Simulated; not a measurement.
# What PBE0 and CCSD(T) cost for GaSi2H6F

GaSi2H6F (SMILES F[SiH2][GaH][SiH3]) has 10 atoms, and is taken here as neutral and with spin multiplicity 1. A run at the CCSD(T)/def2-SVP level (112 basis functions) needed 5.4 s, on 2 threads of an Intel Xeon 6975P-C (Granite Rapids). Every run below took under ten seconds.

Neighbour distances: Ga–Si 2.41 Å, Si–F 1.64 Å, Ga–H 1.57 Å, Si–H 1.49 to 1.50 Å. Single points, computed with an electronic-structure code. Each run used 2 threads of an Intel Xeon 6975P-C (Granite Rapids).
- PBE0 (def2-TZVPD, 234 functions; also forces): 5.4 s; energy −2606.79701 hartree, HOMO–LUMO gap 4.81 eV, dipole 1.42 D
- MP2 (def2-TZVPP, 247 functions; 20 frozen orbitals): 3.9 s; energy −2604.88755 hartree, correlation energy −0.72911 hartree
- CCSD(T) (def2-SVP, 112 functions; 20 frozen orbitals): 5.4 s; energy −2604.22686 hartree, correlation energy −0.65667 hartree

No ratio to PBE0/def2-TZVPD is drawn for MP2/def2-TZVPP or CCSD(T)/def2-SVP, since the runs differ in settings.

The CCSD(T)/def2-SVP run was launched with `dft run input.yaml --threads 2 --pin off --max-ram 4350MiB --events-out events.jsonl --progress --plain --runs-dir runs`.

Each time is the wall time of a single run on a host shared with other jobs, which makes it rough. The times of the program are those of a development build of December 2026. Unless noted, its times include a search for a lower state from other starts. The results hold for the settings shown, and need not be converged.
